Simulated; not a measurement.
The cost of calculations on BGeSiH6OF

BGeSiH6OF (SMILES BO[SiH2][GeH2][F]) has 11 atoms, and is taken here as neutral and with spin multiplicity 1. A run at the CCSD(T)/def2-TZVPP level (267 basis functions) took 6.1 min, on 4 threads of an Arm Neoverse V1.

Neighbour distances include: Ge–Si 2.39 Å, Ge–F 1.75 Å, Si–O 1.66 Å, B–O 1.35 Å. Single points, run with an electronic-structure code. Each one ran with 4 threads of an Arm Neoverse V1.

Method     Basis                       Energy (hartree)  Correlation energy (hartree)  HOMO–LUMO gap (eV)  Dipole (D)  Wall time  Notes
PBE-D4     def2-TZVPP (267 functions)  −2569.52837       –                             5.35                2.39        3.3 s      also forces
r²SCAN-D4  def2-TZVPP (267 functions)  −2570.08709       –                             5.93                2.42        6.5 s      also forces
B3LYP-D4   def2-TZVPP (267 functions)  −2570.31284       –                             7.05                2.48        7.0 s      also forces
PBE0-D4    def2-TZVPP (267 functions)  −2569.62206       –                             7.45                –           4.6 s
ωB97X-V    def2-TZVPP (267 functions)  −2569.92012       –                             11.77               –           11 s
B2PLYP     def2-TZVPP (267 functions)  −2569.60220       –                             –                   –           8.5 s      17 frozen orbitals
MP2        def2-QZVPP (510 functions)  −2568.34039       −1.28370                      –                   –           35 s       17 frozen orbitals
CCSD(T)    def2-TZVPP (267 functions)  −2568.02766       −1.03267                      –                   –           6.1 min    17 frozen orbitals

At the same numerical settings on the same kind of machine, r²SCAN-D4/def2-TZVPP took about 2.0 times as long as PBE-D4/def2-TZVPP, and B3LYP-D4/def2-TZVPP about 2.1 times. No ratio to PBE-D4/def2-TZVPP is drawn for the other higher levels, since the runs differ in settings.

The CCSD(T)/def2-TZVPP run was launched with:
    dft run in.yaml --threads 4 --pin off --events-out ev --progress --plain --max-ram 10444MiB

Times are wall-clock times, each measured once on a host shared with other jobs, which makes it rough. The program was a development build of December 2026, and later builds may differ in speed. Unless noted, its times include a search for a lower state from other starts. Results belong to these settings; their convergence is not shown here.
